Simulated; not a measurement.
# The cost of calculations on C5H7NS2

C5H7NS2 (SMILES CSc1ccc(N)s1) has 15 atoms, and is taken here as neutral and with spin multiplicity 1. A run at the CCSD(T)/def2-SVP level (155 basis functions) finished in 44 s, on 4 threads of an Arm Neoverse V1. Every run below took under a minute.

Neighbour distances include: C–S 1.75 to 1.83 Å, C–N 1.38 Å, C–C 1.37 to 1.43 Å, N–H 1.01 Å. Single points, computed with an electronic-structure code. Each one ran with 4 threads of an Arm Neoverse V1.
- MP2 (def2-TZVPP, 368 functions; 16 frozen orbitals): 14 s; energy −1044.38665 hartree, correlation energy −1.37110 hartree
- CCSD(T) (def2-SVP, 155 functions; 16 frozen orbitals): 44 s; energy −1043.66336 hartree, correlation energy −1.20621 hartree

No ratio is drawn from the two times, since the runs differ in settings.

Another geometry was used too. Neighbour distances include: C–S 1.74 to 1.82 Å, C–N 1.38 Å, C–C 1.36 to 1.41 Å, N–H 1.01 Å. Single point, computed with an electronic-structure code. Settings: def2-SVP (155 functions); no search from other starts. r²SCAN-D4 took 2.4 s on 4 threads of an Arm Neoverse V1. Result: energy −1045.23809 hartree.

The CCSD(T)/def2-SVP run was launched with `dft run input.yaml --threads 4 --pin off --max-ram 7830MiB --events-out events.jsonl --progress --plain --runs-dir runs`.

Each time is the wall time of a single run on a shared host, where other jobs can slow it. The program was a development build of December 2026, and later builds may differ in speed. Unless noted, its times include a search for a lower state from other starts. The results hold for the settings shown, and need not be converged.
